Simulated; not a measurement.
Timings for C2H6AlIO: PBE, CCSD(T) and more

C2H6AlIO (SMILES [CH3][Al]([I])[CH2]O) has 11 atoms, and is taken here as neutral and with spin multiplicity 1. A run at the CCSD(T)/def2-TZVPP level (269 basis functions) needed 3.5 min, on 4 threads of an Intel Xeon Platinum 8259CL (Cascade Lake). Every run below took under five minutes.

Neighbour distances include: Al–I 2.49 Å, Al–C 1.94 to 1.98 Å, C–O 1.43 Å, O–H 0.96 Å. Single points, computed with an electronic-structure code. Settings: core potential. Each run used 4 threads of an Intel Xeon Platinum 8259CL (Cascade Lake).

Method     Basis                       Energy (hartree)  Correlation energy (hartree)  HOMO–LUMO gap (eV)  Dipole (D)  Wall time  Notes
PBE-D4     def2-TZVPP (269 functions)  −694.98006        –                             3.73                1.87        2.9 s      also forces
r²SCAN-D4  def2-TZVPP (269 functions)  −695.31920        –                             4.28                1.89        4.8 s      also forces
B3LYP-D4   def2-TZVPP (269 functions)  −695.45155        –                             5.43                1.85        6.0 s      also forces
PBE0-D4    def2-TZVPP (269 functions)  −695.04224        –                             5.83                –           3.6 s
ωB97X-V    def2-TZVPP (269 functions)  −695.21365        –                             10.05               –           9.0 s
B2PLYP     def2-TZVPP (269 functions)  −694.90523        –                             –                   –           7.0 s      12 frozen orbitals
MP2        def2-QZVPP (503 functions)  −694.19783        −1.38208                      –                   –           24 s       12 frozen orbitals
CCSD(T)    def2-TZVPP (269 functions)  −694.00371        −1.20319                      –                   –           3.5 min    12 frozen orbitals

At the same numerical settings on the same kind of machine, r²SCAN-D4/def2-TZVPP took about 1.7 times as long as PBE-D4/def2-TZVPP, and B3LYP-D4/def2-TZVPP about 2.1 times. No ratio to PBE-D4/def2-TZVPP is drawn for the other higher levels, since the runs differ in settings.

The CCSD(T)/def2-TZVPP run was launched with:
    dft run in.yaml --threads 4 --pin off --events-out ev --progress --plain --max-ram 10444MiB

Times are wall-clock times, each measured once on a host shared with other jobs, which makes it rough. The times of the program are those of a development build of December 2026. Unless noted, its times include a search for a lower state from other starts. Results belong to these settings; their convergence is not shown here.
